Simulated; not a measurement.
# Timings for LaPd2Ge2: PBE, r²SCAN and more

The system is a crystal of composition LaPd2Ge2. A relaxation of cell and atoms at the r²SCAN level (5 atoms, 12×12×12 k mesh) needed 2.9 min, on 4 threads of an Intel Xeon at 2.5 GHz (Skylake/Cascade Lake). Every run below took under five minutes.

Starting cell: 5 atoms, space group I4/mmm, edges of 5.929 Å, angles of 136.5°, 136.5° and 63.1°, 19.47 Å³ per atom. Relaxations of cell and atoms, run with an electronic-structure code. Settings: no spin polarisation.
- LDA (plane waves to 420 eV with PAW; 9×9×9 mesh): 47 s on 2 threads of an Arm Neoverse V2; relaxed volume 18.48 Å³/atom, no gap
- PBE (plane waves to 420 eV with PAW; 9×9×9 mesh): 52 s on 2 threads of an Arm Neoverse V2; relaxed volume 19.83 Å³/atom, no gap
- r²SCAN (plane waves to 500 eV with PAW; 12×12×12 mesh): 2.9 min on 4 threads of an Intel Xeon at 2.5 GHz (Skylake/Cascade Lake); relaxed volume 19.47 Å³/atom, no gap

No ratio to PBE is drawn for r²SCAN, since the runs differ in hardware and settings.

The r²SCAN run was launched with `dft run input.yaml --threads 4 --pin off --max-ram 10240MiB --backend cpu --events-out ev --progress --plain --runs-dir out`.

Times are wall-clock times, each measured once on a host shared with other jobs, which makes it rough. The program was a development build of December 2026, and later builds may differ in speed. The results hold for the settings shown, and need not be converged.
